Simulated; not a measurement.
# The cost of calculations on GaAl2BH3F

GaAl2BH3F has 8 atoms, and is taken here as neutral and with spin multiplicity 1. A run at the CCSD(T)/def2-TZVPP level (236 basis functions) finished in 2.2 min, on 4 threads of an Arm Neoverse V1. Every run below took under five minutes.

Neighbour distances include: Ga–Al 2.42 to 2.53 Å, Ga–B 2.21 Å, Al–Al 2.57 Å, Al–F 1.65 Å. Single points, run with an electronic-structure code. Each run used 4 threads of an Arm Neoverse V1.

| Method | Basis | Energy (hartree) | Correlation energy (hartree) | HOMO–LUMO gap (eV) | Dipole (D) | Wall time | Notes |
| --- | --- | --- | --- | --- | --- | --- | --- |
| LDA | def2-TZVPP (236 functions) | −2530.26739 | – | 1.77 | – | 1.6 s |  |
| revPBE-D4 | def2-TZVPP (236 functions) | −2536.05155 | – | 1.88 | – | 2.6 s |  |
| B97M-V | def2-TZVPP (236 functions) | −2535.81042 | – | 2.13 | – | 11 s |  |
| r²SCAN-D4 | def2-TZVPP (236 functions) | −2536.19608 | – | 2.11 | 1.46 | 6.5 s | also forces |
| CAM-B3LYP-D4 | def2-TZVPP (236 functions) | −2536.38749 | – | 5.47 | – | 5.5 s |  |
| HSE06-D4 | def2-TZVPP (236 functions) | −2535.68949 | – | 2.67 | – | 4.6 s |  |
| PBE0-D4 | def2-TZVPP (236 functions) | −2535.70816 | – | 3.41 | – | 4.1 s |  |
| PBE-QIDH | def2-TZVPP (236 functions) | −2535.16313 | – | – | – | 9.5 s | 21 frozen orbitals |
| MP2 | def2-QZVPP (433 functions) | −2534.12303 | −1.04604 | – | – | 27 s | 21 frozen orbitals |
| RPA@PBE | def2-TZVPP (236 functions) | −2534.15827 | −1.21581 | – | – | 7.5 s | 21 frozen orbitals |
| CCSD(T) | def2-TZVPP (236 functions) | −2533.82788 | −0.80983 | – | – | 2.2 min | 21 frozen orbitals |

With matching settings and hardware, PBE-QIDH/def2-TZVPP took about 6.0 times as long as LDA/def2-TZVPP, RPA@PBE/def2-TZVPP about 4.7 times and CCSD(T)/def2-TZVPP about 83 times. No ratio to LDA/def2-TZVPP is drawn for r²SCAN-D4/def2-TZVPP or MP2/def2-QZVPP, since the runs differ in settings.

The CCSD(T)/def2-TZVPP run was launched with `dft run in.yaml --threads 4 --pin off --events-out ev --progress --plain --max-ram 10444MiB`.

Times are wall-clock times, each measured once on a shared host, where other jobs can slow it. The times of the program are those of a development build of December 2026. Unless noted, its times include a search for a lower state from other starts. The results hold for the settings shown, and need not be converged.
